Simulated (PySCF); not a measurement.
# WH2OF6: results and run times by method

WH2OF6 has 10 atoms, and is taken here as neutral and with spin multiplicity 1. A run at the CCSD(T)/def2-SVP level (140 basis functions) needed 13 min in PySCF, on 2 threads of an Intel Xeon Platinum 8259CL (Cascade Lake).

Neighbour distances: W–F 1.84 to 1.87 Å, W–O 2.31 Å, O–H 0.97 Å. Single points, run with PySCF 2.14.0. Settings: density fitting; core potential. Each run used 2 threads of an Intel Xeon Platinum 8259CL (Cascade Lake).

| Method | Basis | Energy (hartree) | Correlation energy (hartree) | HOMO–LUMO gap (eV) | Dipole (D) | Wall time | Notes |
| --- | --- | --- | --- | --- | --- | --- | --- |
| PBE-D4 | def2-TZVPP (301 functions) | −742.62594 | – | 4.76 | 4.00 | 56 s |  |
| SVWN5 | def2-TZVPP (301 functions) | −738.82555 | – | 4.74 | 4.09 | 44 s |  |
| r²SCAN-D4 | def2-TZVPP (301 functions) | −742.98714 | – | 5.25 | 4.07 | 73 s |  |
| B3LYP-D4 | def2-TZVPP (301 functions) | −743.23116 | – | 6.92 | 4.10 | 34 s |  |
| PBE0-D4 | def2-TZVPP (301 functions) | −742.53737 | – | 7.48 | 4.11 | 32 s |  |
| ωB97M-V | def2-TZVPP (301 functions) | −742.93755 | – | 12.22 | 4.09 | 3.0 min |  |
| B2PLYP | def2-TZVPP (301 functions) | −742.71932 | – | – | – | 50 s | 7 frozen orbitals |
| MP2 | def2-TZVPP (301 functions) | −741.87059 | −2.27271 | – | – | 18 s | 7 frozen orbitals |
| CCSD(T) | def2-SVP (140 functions) | −740.42459 | −1.73075 | – | – | 13 min | 7 frozen orbitals |

With matching settings and hardware, ωB97M-V/def2-TZVPP took about 3.2 times as long as PBE-D4/def2-TZVPP, B2PLYP/def2-TZVPP about 0.88 times and MP2/def2-TZVPP about 0.32 times. A ratio under one can come from fewer iterations or a quieter host. No ratio to PBE-D4/def2-TZVPP is drawn for CCSD(T)/def2-SVP, since the runs differ in settings.

The CCSD(T)/def2-SVP run was launched with `python input.py`.

Times are wall-clock times, each measured once on a host shared with other jobs, which makes it rough. Results belong to these settings; their convergence is not shown here.
